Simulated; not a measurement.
# Timings for C5H5ClOS: r²SCAN, CCSD(T) and more

C5H5ClOS (SMILES COc1sccc1Cl) has 13 atoms, and is taken here as neutral and with spin multiplicity 1. A run at the CCSD(T)/def2-SVP level (145 basis functions) needed 91 s, on 2 threads of an Intel Xeon at 2.5 GHz (Skylake/Cascade Lake). Every run below took under five minutes.

Neighbour distances include: C–Cl 1.74 Å, C–S 1.74 to 1.76 Å, C–O 1.34 to 1.41 Å, C–C 1.37 to 1.43 Å. Single points, run with an electronic-structure code. Hardware for each run: 2 threads of an Intel Xeon at 2.5 GHz (Skylake/Cascade Lake).

| Method | Basis | Energy (hartree) | Correlation energy (hartree) | Wall time | Notes |
| --- | --- | --- | --- | --- | --- |
| MP2 | def2-TZVPP (340 functions) | −1125.62225 | −1.40100 | 47 s | 16 frozen orbitals |
| CCSD(T) | def2-SVP (145 functions) | −1124.82374 | −1.20799 | 91 s | 16 frozen orbitals |

No cost ratio is given, since the runs differ in settings.

Another geometry was used too. Neighbour distances include: C–Cl 1.72 Å, C–S 1.73 to 1.74 Å, C–O 1.34 to 1.41 Å, C–C 1.35 to 1.42 Å. Single point, run with an electronic-structure code. Settings: def2-SVP (145 functions); no search from other starts. r²SCAN-D4 took 6.3 s on 2 threads of an Intel Xeon at 2.5 GHz (Skylake/Cascade Lake). Result: energy −1126.45099 hartree, HOMO–LUMO gap 4.33 eV.

The CCSD(T)/def2-SVP run was launched with `dft run input.yaml --threads 2 --pin off --max-ram 5220MiB --events-out events.jsonl --progress --plain --runs-dir runs`.

Times are wall-clock times, each measured once on a host shared with other jobs, which makes it rough. The times of the program are those of a development build of December 2026. Unless noted, its times include a search for a lower state from other starts. Results belong to these settings; their convergence is not shown here.
